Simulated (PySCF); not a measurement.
# Timings for C5H7: M06 and M06-2X

C5H7 (SMILES CC1=[C]CC1) has 12 atoms, and is taken here as neutral and with spin multiplicity 2. A run at the M06-2X/def2-TZVP level (197 basis functions) needed 71 s in PySCF, on 1 thread of an Arm Neoverse N1. Every run below took under five minutes.

Neighbour distances: C–C 1.34 to 1.56 Å, C–H 1.10 Å. Single points, computed with PySCF 2.14.0 (with in-house routines). Settings: unrestricted; density fitting. Each run used 1 thread of an Arm Neoverse N1.

| Method | Basis | Energy (hartree) | Dipole (D) | Wall time |
| --- | --- | --- | --- | --- |
| M06 | ma-def2-SVP (125 functions) | −194.30913 | 1.45 | 37 s |
| M06-2X | def2-TZVP (197 functions) | −194.58128 | 1.40 | 71 s |

No cost ratio is given, since the runs differ in settings.

Times are wall-clock times, each measured once on a host shared with other jobs, which makes it rough. The results hold for the settings shown, and need not be converged.
